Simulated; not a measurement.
# How long does CCSDT(Q) take for ZrH3?

ZrH3 has 4 atoms, and is taken here with a charge of +1 and with spin multiplicity 3, which need not be its ground state. A run at the CCSDT(Q)/def2-SVP level (46 basis functions) finished in 38 s, on 1 thread of an Arm Neoverse V1. Every run below took under five minutes.

Neighbour distances: Zr–H 1.86 Å. Single points, run with an electronic-structure code. Settings: unrestricted; core potential.

| Method | Basis | Energy (hartree) | Correlation energy (hartree) | Wall time | Hardware | Notes |
| --- | --- | --- | --- | --- | --- | --- |
| PBE | def2-SVP (46 functions) | −48.35076 | – | 51 s | 1 thread, Arm Neoverse V1 |  |
| B97M-V | def2-SVP (46 functions) | −48.36138 | – | 2.1 min | 1 thread, Arm Neoverse V1 |  |
| r²SCAN | def2-SVP (46 functions) | −48.36569 | – | 1.7 min | 1 thread, Arm Neoverse V1 |  |
| HF | def2-SVP (46 functions) | −47.83451 | – | 1.6 s | 1 thread, Arm Neoverse V1 |  |
| B3LYP | def2-SVP (46 functions) | −48.37021 | – | 35 s | 1 thread, Arm Neoverse V1 |  |
| PBE0 | def2-SVP (46 functions) | −48.32749 | – | 21 s | 1 thread, Arm Neoverse V1 |  |
| ωB97M-V | def2-SVP (46 functions) | −48.23603 | – | 68 s | 1 thread, Arm Neoverse V1 |  |
| B2PLYP | def2-SVP (46 functions) | −48.17276 | – | 37 s | 1 thread, Arm Neoverse V1 | 4 frozen orbitals |
| CCSD(T) | def2-SVP (46 functions) | −47.91942 | −0.08491 | 13 s | 1 thread, Arm Neoverse V1 | 4 frozen orbitals |
| CCSD(T) | def2-TZVPP (98 functions) | −47.95402 | −0.10057 | 18 s | 1 × NVIDIA H100 + 2 threads, AMD EPYC 7R13 (Zen 3) | 4 frozen orbitals |
| CCSDT(Q) | def2-SVP (46 functions) | −47.92077 | −0.08626 | 38 s | 1 thread, Arm Neoverse V1 | 4 frozen orbitals |

No ratio to PBE/def2-SVP is drawn for the higher levels, because of different hardware or settings or searches for a lower state. CCSDT(Q)/def2-SVP lies 1.35 millihartree below CCSD(T)/def2-SVP. The T1 diagnostic reaches 0.065, so coupled cluster is less dependable here than usual.

The CCSDT(Q)/def2-SVP run was launched with `dft run in.yaml --threads 1 --pin off --events-out ev --progress --plain --max-ram 2393MiB`.

Times are wall-clock times, each measured once on a shared host, where other jobs can slow it. Other jobs may have used the GPU too. The times of the program are those of a development build of December 2026. Unless noted, its times include a search for a lower state from other starts. Results belong to these settings; their convergence is not shown here.
